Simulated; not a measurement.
# Timings for C18H15O3P: PBE, RPA@PBE and more

C18H15O3P (SMILES O=P(O)(O)c1ccc(-c2ccc(-c3ccccc3)cc2)cc1) has 37 atoms, and is taken here as neutral and with spin multiplicity 1. A run at the RPA@PBE/def2-SVP level (387 basis functions) needed 5.5 s, on one NVIDIA H100 GPU and 2 threads of an AMD EPYC 7R13 (Zen 3), building on an earlier run. Every run below took under a minute.

Neighbour distances include: P–O 1.49 to 1.64 Å, C–P 1.79 Å, C–C 1.39 to 1.48 Å, O–H 0.97 Å. Single points, run with an electronic-structure code. Settings: no search from other starts; started from an earlier run. Each run used one NVIDIA H100 GPU and 2 threads of an AMD EPYC 7R13 (Zen 3).
- PBE-D4 (def2-SVP, 387 functions): 4.4 s; energy −1260.07018 hartree, HOMO–LUMO gap 3.22 eV
- r²SCAN-D4 (def2-TZVP, 778 functions; density fitting; also forces): 8.5 s; energy −1261.94805 hartree, HOMO–LUMO gap 3.39 eV, dipole 2.87 D
- PBE0-D4 (def2-SVP, 387 functions): 3.7 s; energy −1260.16020 hartree, HOMO–LUMO gap 4.81 eV
- PBE-QIDH (def2-TZVP, 778 functions; 26 frozen orbitals; density fitting; also forces): 16 s; energy −1261.01580 hartree
- MP2 (def2-SVP, 387 functions; 26 frozen orbitals): 4.2 s; energy −1257.99825 hartree, correlation energy −3.00300 hartree
- RPA@PBE (def2-SVP, 387 functions; 26 frozen orbitals): 5.5 s; energy −1259.42733 hartree, correlation energy −4.59773 hartree

No ratio to PBE-D4/def2-SVP is drawn for the higher levels, because of different settings or a start from an earlier run.

The RPA@PBE/def2-SVP run was launched with `dft run in.yaml --threads 2 --pin off --events-out ev --progress --plain --max-ram 32768MiB --backend cuda --devices 0, --max-vram 18GiB`.

Times are wall-clock times, each measured once on a shared host, where other jobs can slow it. Other jobs may have used the GPU too. The times of the program are those of a development build of December 2026. The results hold for the settings shown, and need not be converged.
